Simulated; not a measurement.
# The cost of calculations on C4H5B2Br

C4H5B2Br (SMILES BC1=C(Br)BC=C1) has 12 atoms, and is taken here as neutral and with spin multiplicity 1. A run at the r²SCAN-D4/def2-SVP level (141 basis functions) took 8.7 s, on 2 threads of an AMD EPYC (Zen 3).

Neighbour distances include: C–Br 1.88 Å, C–C 1.34 to 1.50 Å, B–C 1.54 to 1.59 Å, C–H 1.08 Å. Single points, computed with an electronic-structure code. Hardware for each run: 2 threads of an AMD EPYC (Zen 3).

| Method | Basis | Energy (hartree) | HOMO–LUMO gap (eV) | Wall time | Notes |
| --- | --- | --- | --- | --- | --- |
| r²SCAN-D4 | def2-SVP (141 functions) | −2778.60191 | 1.49 | 8.7 s | no search from other starts |
| HF | STO-3G (53 functions) | −2745.86876 | – | 1.9 s |  |

No ratio is drawn from the two times, since the runs differ in settings.

The r²SCAN-D4/def2-SVP run was launched with `dft run input.yaml --threads 2 --pin off --max-ram 5220MiB --events-out events.jsonl --progress --plain --runs-dir runs`.

Times are wall-clock times, each measured once on a host shared with other jobs, which makes it rough. The program was a development build of December 2026, and later builds may differ in speed. Unless noted, its times include a search for a lower state from other starts. Results belong to these settings; their convergence is not shown here.
